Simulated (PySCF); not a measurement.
# Timings for C6H4ClFS: B97-2 and B3LYP

C6H4ClFS (SMILES C=C(Cl)c1cscc1F) has 13 atoms, and is taken here as neutral and with spin multiplicity 1. A run at the B3LYP/def2-SVP level (154 basis functions) needed 18 s in PySCF, on 1 thread of an Arm Neoverse N1. Every run below took under a minute.

Neighbour distances include: C–Cl 1.74 Å, C–S 1.71 Å, C–F 1.34 Å, C–C 1.33 to 1.45 Å. NMR calculation with field gradients, computed with PySCF 2.14.0 (with in-house routines). Settings: pcSseg-1 (187 functions); density fitting; continuum solvent, chloroform. B97-2 took 50 s on 1 thread of an Arm Neoverse N1. Result: mean C shielding 53.9 ppm, mean H shielding 25.06 ppm, HOMO–LUMO gap 5.40 eV.

The geometry is the same as above. Single point, computed with PySCF 2.14.0 (with in-house routines). Settings: def2-SVP (154 functions); density fitting; continuum solvent, chloroform. B3LYP took 18 s on 1 thread of an Arm Neoverse N1. Result: energy −1188.75222 hartree, HOMO–LUMO gap 5.31 eV, dipole 1.30 D.

Each time is the wall time of a single run on a host shared with other jobs, which makes it rough. Results belong to these settings; their convergence is not shown here.
